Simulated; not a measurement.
How long does CAM-B3LYP take for CH6BClO?

CH6BClO has 10 atoms, and is taken here as neutral and with spin multiplicity 1. A geometry optimisation at the CAM-B3LYP-D4/def2-SVP level (90 basis functions) took 8.9 s, on 4 threads of an Arm Neoverse V2. Every run below took under a minute.

Neighbour distances at the start include: B–Cl 1.83 Å, B–C 1.55 Å, O–H 0.97 to 0.98 Å, C–H 1.10 to 1.11 Å. No bond of normal length joins CH4BCl and H2O, which come within 2.57 Å. Geometry optimisation, run with an electronic-structure code. Settings: def2-SVP (90 functions). CAM-B3LYP-D4 took 8.9 s on 4 threads of an Arm Neoverse V2. Result: energy −601.73503 hartree, dipole 4.11 D.

Neighbour distances at the start include: B–Cl 1.84 Å, B–C 1.56 Å, O–H 0.98 to 0.99 Å, C–H 1.10 to 1.11 Å. No bond of normal length joins CH4BCl and H2O, which come within 2.57 Å. Geometry optimisation, computed with an electronic-structure code. Settings: 6-31G* (76 functions). PBE-D4 took 34 s on 1 thread of an Arm Neoverse V1. Result: energy −601.63913 hartree, dipole 4.00 D.

The CAM-B3LYP-D4/def2-SVP run was launched with:
    dft run input.yaml --threads 4 --pin off --max-ram 5120MiB --backend cpu --events-out ev --progress --plain --runs-dir out

Times are wall-clock times, each measured once on a host shared with other jobs, which makes it rough. The times of the program are those of a development build of December 2026. Unless noted, its times include a search for a lower state from other starts. Results belong to these settings; their convergence is not shown here.
